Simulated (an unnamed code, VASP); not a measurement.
# In28Al4N32 at 2 levels of theory: results, times and hardware

The system is an interface cell of composition In28Al4N32. A run at the HSE06 level (64 atoms, 2×2×1 k mesh) took 88 s in the unnamed code, on one NVIDIA GB200 GPU and 8 threads of an Arm Neoverse V2.

Cell: 64 atoms, edges of 6.228, 6.228 and 24.251 Å, angles of 90°, 90° and 120°. Single point with forces, populations and analysis of states, run with the unnamed code. Settings: plane waves to 420 eV with PAW; a 2×2×1 k mesh; no spin polarisation. HSE06 took 88 s on one NVIDIA GB200 GPU and 8 threads of an Arm Neoverse V2. Result: gap 0.05 eV, largest force 0.221 eV/Å.

The cell is the same as above. Single point with forces, stress and fields on a grid, computed with VASP 6.6.1. Settings: plane waves to 520 eV with PAW (Al, In_d, N); a 3×3×1 k mesh; no spin polarisation; PBEsol. Result: gap 0.03 eV, largest force 0.053 eV/Å.

The HSE06 run was launched with `dft run in.yaml --threads 8 --pin off --max-ram 118750MiB --runs-dir r --events-out ev --progress --plain --backend cuda --devices 0, --max-vram 170GiB`.

Each time is the wall time of a single run on a shared host, where other jobs can slow it. Other jobs may have used the GPU too. The times of the unnamed code are those of a development build of December 2026. Gaps lie between the cell's highest filled and lowest empty level on the k mesh. Results belong to these settings; their convergence is not shown here.
